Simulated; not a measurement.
# Timings for HfHClF4: PBE and PBE0

HfHClF4 has 7 atoms, and is taken here as neutral and with spin multiplicity 1. A geometry optimisation at the PBE0-D4/def2-SVP level (111 basis functions) took 32 s, on 2 threads of an Arm Neoverse V2. Every run below took under a minute.

Neighbour distances at the start: Hf–F 1.90 to 1.95 Å, Cl–H 1.33 Å. No bond of normal length joins HfF4 and HCl, which come within 2.12 Å. Geometry optimisation, computed with an electronic-structure code. Settings: def2-SVP (111 functions); core potential. PBE0-D4 took 32 s on 2 threads of an Arm Neoverse V2. Result: energy −907.53866 hartree, dipole 1.18 D.

Neighbour distances at the start: Hf–F 1.91 to 1.96 Å, Cl–H 1.34 Å. No bond of normal length joins HfF4 and HCl, which come within 2.12 Å. Geometry optimisation, run with an electronic-structure code. Settings: def2-SVP (111 functions); core potential. PBE-D4 took 24 s on 2 threads of an AMD EPYC 7R43 (Zen 3). Result: energy −907.54760 hartree, dipole 1.17 D.

The PBE0-D4 run was launched with `dft run input.yaml --threads 2 --pin off --max-ram 3072MiB --backend cpu --events-out ev --progress --plain --runs-dir out`.

Times are wall-clock times, each measured once on a shared host, where other jobs can slow it. The times of the program are those of a development build of December 2026. Unless noted, its times include a search for a lower state from other starts. Results belong to these settings; their convergence is not shown here.
